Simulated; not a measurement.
# What PBE and CCSD(T) cost for Pb2Te2

Pb2Te2 has 4 atoms, and is taken here with a charge of −1 and with spin multiplicity 2. A run at the CCSD(T)/def2-SVPD level (134 basis functions) took 75 s, on 4 threads of an Arm Neoverse V1, building on an earlier run. Every run below took under five minutes.

Neighbour distances: Pb–Pb 3.21 Å, Pb–Te 2.98 Å. Single points, computed with an electronic-structure code. Settings: unrestricted; no search from other starts; core potential; started from an earlier run. Each one ran with 4 threads of an Arm Neoverse V1.

| Method | Basis | Energy (hartree) | Correlation energy (hartree) | Wall time | Notes |
| --- | --- | --- | --- | --- | --- |
| PBE-D4 | def2-TZVPD (230 functions) | −922.12064 | – | 7.0 s |  |
| B97M-V | def2-TZVPD (230 functions) | −922.01444 | – | 27 s |  |
| r²SCAN-D4 | def2-TZVPD (230 functions) | −922.44903 | – | 18 s | also forces |
| BHLYP-D4 | def2-TZVPD (230 functions) | −921.70550 | – | 20 s |  |
| PBE0-D4 | def2-TZVPD (230 functions) | −922.08466 | – | 17 s |  |
| MP2 | def2-TZVPD (230 functions) | −919.63580 | −1.74288 | 18 s | 16 frozen orbitals |
| RPA@PBE | def2-TZVPD (230 functions) | −919.97996 | −2.15280 | 22 s | 16 frozen orbitals |
| CCSD(T) | def2-SVPD (134 functions) | −918.36450 | −0.49660 | 75 s | 16 frozen orbitals |

No ratio to PBE-D4/def2-TZVPD is drawn for the higher levels, because of different settings or a start from an earlier run.

The CCSD(T)/def2-SVPD run was launched with `dft run in.yaml --threads 4 --pin off --events-out ev --progress --plain --max-ram 4787MiB`.

Each time is the wall time of a single run on a host shared with other jobs, which makes it rough. The times of the program are those of a development build of December 2026. The results hold for the settings shown, and need not be converged.
